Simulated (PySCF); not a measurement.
# PrNH3 at 4 levels of theory: results, times and hardware

PrNH3 has 5 atoms, and is taken here with a charge of +3 and with spin multiplicity 1. A run at the B3LYP level (62 basis functions) took 2.7 s in PySCF, on 2 threads of an Arm Neoverse N1, building on an earlier run.

Neighbour distances: Pr–N 2.44 Å, N–H 1.06 Å. Single points with forces, computed with PySCF 2.14.0. Settings: Pr lcecp-1-SVP with ECP48, N def2-SVP, H def2-SVP (62 functions); density fitting; 2 f electrons in the core, outside the multiplicity; started from an earlier run. Each run used 2 threads of an Arm Neoverse N1.
- BP86: 2.8 s; energy −88.16439 hartree, HOMO–LUMO gap 4.89 eV
- HF: 1.4 s; energy −87.43234 hartree, HOMO–LUMO gap 14.20 eV
- B3LYP: 2.7 s; energy −88.12227 hartree, HOMO–LUMO gap 6.47 eV
- PBE0: 2.6 s; energy −88.04352 hartree, HOMO–LUMO gap 7.12 eV

No ratio to BP86 is drawn for B3LYP or PBE0, because of a start from an earlier run.

The B3LYP run was launched with `OMP_NUM_THREADS=2 python run.py`.

Times are wall-clock times, each measured once on a host shared with other jobs, which makes it rough. The results hold for the settings shown, and need not be converged.
